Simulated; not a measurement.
Timings for C5H6O2: HF and r²SCAN

C5H6O2 (SMILES CC1=COC1C=O) has 13 atoms, and is taken here as neutral and with spin multiplicity 1. A run at the r²SCAN-D4/def2-SVP level (128 basis functions) finished in 2.7 s, on 2 threads of an Intel Xeon at 2.7 GHz. Every run below took under ten seconds.

Neighbour distances: C–O 1.20 to 1.44 Å, C–C 1.34 to 1.53 Å, C–H 1.07 to 1.11 Å. Single points, run with an electronic-structure code. Each one ran with 2 threads of an Intel Xeon at 2.7 GHz.

Method     Basis                     Energy (hartree)  Wall time  Notes
r²SCAN-D4  def2-SVP (128 functions)  −344.05792        2.7 s      no search from other starts
HF         STO-3G (41 functions)     −338.10276        0.45 s

No cost ratio is given, since the runs differ in settings.

The r²SCAN-D4/def2-SVP run was launched with:
    dft run input.yaml --threads 2 --pin off --max-ram 4350MiB --events-out events.jsonl --progress --plain --runs-dir runs

Each time is the wall time of a single run on a host shared with other jobs, which makes it rough. The times of the program are those of a development build of December 2026. Unless noted, its times include a search for a lower state from other starts. Results belong to these settings; their convergence is not shown here.
